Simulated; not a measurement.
# C6H3N3: results and run times by method

C6H3N3 (SMILES N#CC#Cn1cccn1) has 12 atoms, and is taken here as neutral and with spin multiplicity 1. A run at the r²SCAN-D4/def2-SVP level (141 basis functions) needed 2.2 s, on 4 threads of an Arm Neoverse V1.

Neighbour distances: N–N 1.34 Å, C–N 1.15 to 1.37 Å, C–C 1.21 to 1.41 Å, C–H 1.07 Å. Single points, run with an electronic-structure code. Hardware for each run: 4 threads of an Arm Neoverse V1.
- r²SCAN-D4 (def2-SVP, 141 functions; no search from other starts): 2.2 s; energy −394.05756 hartree
- HF (STO-3G, 48 functions): 0.48 s; energy −387.23601 hartree

No ratio is drawn from the two times, since the runs differ in settings.

The r²SCAN-D4/def2-SVP run was launched with `dft run input.yaml --threads 4 --pin off --max-ram 7830MiB --events-out events.jsonl --progress --plain --runs-dir runs`.

Times are wall-clock times, each measured once on a shared host, where other jobs can slow it. The times of the program are those of a development build of December 2026. Unless noted, its times include a search for a lower state from other starts. Results belong to these settings; their convergence is not shown here.
